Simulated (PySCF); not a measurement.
# What BLYP and B3LYP cost for TlF3

TlF3 has 4 atoms, and is taken here as neutral and with spin multiplicity 1. A run at the B3LYP level (68 basis functions) finished in 1.5 s in PySCF, on 2 threads of an Arm Neoverse V2, building on an earlier run. Every run below took under ten seconds.

Neighbour distances: Tl–F 2.01 to 2.02 Å. Single points with forces, run with PySCF 2.14.0. Settings: Tl def2-SVP with ECP60, F def2-SVP (68 functions); density fitting; started from an earlier run. Hardware for each run: 2 threads of an Arm Neoverse V2.
- BLYP: 1.6 s; energy −471.73792 hartree, HOMO–LUMO gap 3.24 eV, dipole 0.60 D
- TPSS: 2.2 s; energy −471.74972 hartree, HOMO–LUMO gap 3.50 eV, dipole 0.62 D
- B3LYP: 1.5 s; energy −471.82768 hartree, HOMO–LUMO gap 5.49 eV, dipole 0.66 D
- CAM-B3LYP: 1.8 s; energy −471.66208 hartree, HOMO–LUMO gap 8.57 eV, dipole 0.69 D

No ratio to BLYP is drawn for TPSS, B3LYP or CAM-B3LYP, because of a start from an earlier run.

The B3LYP run was launched with `OMP_NUM_THREADS=2 python run.py`.

Each time is the wall time of a single run on a host shared with other jobs, which makes it rough. The results hold for the settings shown, and need not be converged.
